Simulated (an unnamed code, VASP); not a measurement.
What PBE and HSE06 cost for GeSiO4

The system is a crystal of composition GeSiO4. A run at the HSE06 level (6 atoms, 6×6×2 k mesh) took 40 s in the unnamed code, on 4 threads of an AMD EPYC 7R43 (Zen 3).

Cell: 6 atoms, space group P-4m2, edges of 2.912, 2.912 and 8.039 Å, angles of 90°, 11.36 Å³ per atom. Single points with forces, stress and bands on a path, run with the unnamed code. Settings: no spin polarisation. Hardware for each run: 4 threads of an AMD EPYC 7R43 (Zen 3).

Method  Basis        k mesh  Gap (eV)  Pressure (GPa)  Largest force (eV/Å)  Wall time  Notes
PBE     PAW, 420 eV  8×8×4   3.18      7.2             0.631                 3.1 s
r²SCAN  PAW, 500 eV  8×8×4   3.78      0.0             0.004                 4.8 s      also fields on a grid
HSE06   PAW, 420 eV  6×6×2   5.07      0.0             0.238                 40 s
PBE0    PAW, 420 eV  6×6×2   5.82      −0.2            0.241                 37 s

No ratio to PBE is drawn for r²SCAN, HSE06 or PBE0, since the runs differ in settings.

Starting cell: 6 atoms, space group P-4m2, edges of 2.921, 2.921 and 9.423 Å, angles of 90°, 13.40 Å³ per atom. Relaxations of cell and atoms, run with the unnamed code. Settings: an 8×8×4 k mesh; no spin polarisation. Each one ran with 4 threads of an Arm Neoverse V1.

Method  Basis        Relaxed volume (Å³/atom)  Gap (eV)  Wall time
PBEsol  PAW, 420 eV  11.81                     3.03      33 s
r²SCAN  PAW, 500 eV  11.36                     3.78      41 s

No ratio is drawn from the two times, since the runs differ in settings.

Cell: 6 atoms, space group P-4m2, edges of 2.912, 2.912 and 8.039 Å, angles of 90°, 11.36 Å³ per atom. Single points with forces and stress, computed with VASP 6.6.1. Settings: no spin polarisation.

Method  Basis                      k mesh  Gap (eV)  Pressure (GPa)  Largest force (eV/Å)  Notes
PBE     PAW (Ge_d, O, Si), 600 eV  8×8×4   3.16      7.0             0.601                 also fields on a grid
r²SCAN  PAW (Ge_d, O, Si), 660 eV  8×8×4   3.71      0.5             0.115
HSE06   PAW (Ge_d, O, Si), 520 eV  6×6×2   5.06      −0.2            0.287

The HSE06 (unnamed code) run was launched with:
    dft run input.yaml --threads 4 --pin off --max-ram 6451MiB --backend cpu --events-out ev --progress --plain --runs-dir out

Times are wall-clock times, each measured once on a host shared with other jobs, which makes it rough. The unnamed code was a development build of December 2026, and later builds may differ in speed. Gaps are read on the k mesh, which can miss the band edges. Results belong to these settings; their convergence is not shown here.
